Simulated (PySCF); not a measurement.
# C3H2N2 at 3 levels of theory: results, times and hardware

C3H2N2 (SMILES [C]1=CN=[N+]=C1) has 7 atoms, and is taken here with a charge of +1 and with spin multiplicity 2. A run at the PBE0-D3(BJ)/def2-TZVP level (167 basis functions) took 7.8 s in PySCF, on 1 thread of an Arm Neoverse V1.

Neighbour distances: N–N 1.27 Å, C–N 1.34 Å, C–C 1.37 Å, C–H 1.09 Å. Single points, run with PySCF 2.14.0 (with in-house routines). Settings: def2-TZVP (167 functions); unrestricted; density fitting. Each run used 1 thread of an Arm Neoverse V1.

| Method | Energy (hartree) | Wall time |
| --- | --- | --- |
| LDA | −222.63738 | 10 s |
| PBE0-D3(BJ) | −224.29189 | 7.8 s |
| ωB97X-D3(BJ) | −224.61468 | 10 s |

With matching settings and hardware, PBE0-D3(BJ) took about 0.78 times as long as LDA. A ratio under one can come from fewer iterations or a quieter host.

Each time is the wall time of a single run on a shared host, where other jobs can slow it. The results hold for the settings shown, and need not be converged.
